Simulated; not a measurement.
# What PBE0 and B2GP-PLYP cost for SiH3Br

SiH3Br has 5 atoms, and is taken here with a charge of −1 and with spin multiplicity 2. A run at the B2GP-PLYP/def2-TZVP level (103 basis functions) took 6.0 s, on 4 threads of an Arm Neoverse V1. Every run below took under ten seconds.

Neighbour distances: Si–Br 2.22 Å, Si–H 1.48 Å. Single point, run with an electronic-structure code. Settings: def2-TZVPD (127 functions); unrestricted; no search from other starts. PBE0 took 2.1 s on 2 threads of an Arm Neoverse V2. Result: energy −2865.04414 hartree.

Neighbour distances: Si–Br 2.22 Å, Si–H 1.48 Å. Single point, computed with an electronic-structure code. Settings: def2-TZVP (103 functions); unrestricted. B2GP-PLYP (14 frozen orbitals) took 6.0 s on 4 threads of an Arm Neoverse V1. Result: energy −2864.74759 hartree.

The B2GP-PLYP/def2-TZVP run was launched with `dft run in.yaml --threads 4 --pin off --events-out ev --progress --plain --max-ram 10444MiB`.

Each time is the wall time of a single run on a shared host, where other jobs can slow it. The program was a development build of December 2026, and later builds may differ in speed. Unless noted, its times include a search for a lower state from other starts. Results belong to these settings; their convergence is not shown here.
